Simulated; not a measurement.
# AsO: results and run times by method

AsO has 2 atoms, and is taken here as neutral and with spin multiplicity 6, which need not be its ground state. A run at the CCSD(T)/def2-QZVPP level (146 basis functions) finished in 79 s, on 1 thread of an Intel Xeon 6975P-C (Granite Rapids).

Neighbour distances: As–O 1.86 Å. Single points, run with an electronic-structure code. Settings: def2-QZVPP (146 functions). Hardware for each run: 1 thread of an Intel Xeon 6975P-C (Granite Rapids).

| Method | Energy (hartree) | Correlation energy (hartree) | Wall time | Notes |
| --- | --- | --- | --- | --- |
| BLYP | −2310.87256 | – | 9.5 s | unrestricted |
| PBE | −2310.41935 | – | 6.5 s | unrestricted |
| B97M-V | −2310.39006 | – | 27 s | unrestricted |
| r²SCAN | −2310.79001 | – | 17 s | unrestricted |
| HF | −2308.90393 | – | 7.0 s | unrestricted |
| B3LYP | −2310.86874 | – | 11 s | unrestricted |
| PBE0 | −2310.48540 | – | 12 s | unrestricted |
| ωB97M-V | −2310.68517 | – | 28 s | unrestricted |
| B2PLYP | −2310.37537 | – | 28 s | 15 frozen orbitals; unrestricted |
| CCSD(T) | −2309.19212 | −0.30367 | 79 s | 15 frozen orbitals; restricted open-shell |

No ratio to PBE is drawn for the higher levels, because of different settings or searches for a lower state.

The CCSD(T) run was launched with `dft run in.yaml --threads 1 --pin off --events-out ev --progress --plain --max-ram 2393MiB`.

Times are wall-clock times, each measured once on a host shared with other jobs, which makes it rough. The times of the program are those of a development build of December 2026. Unless noted, its times include a search for a lower state from other starts. The results hold for the settings shown, and need not be converged.
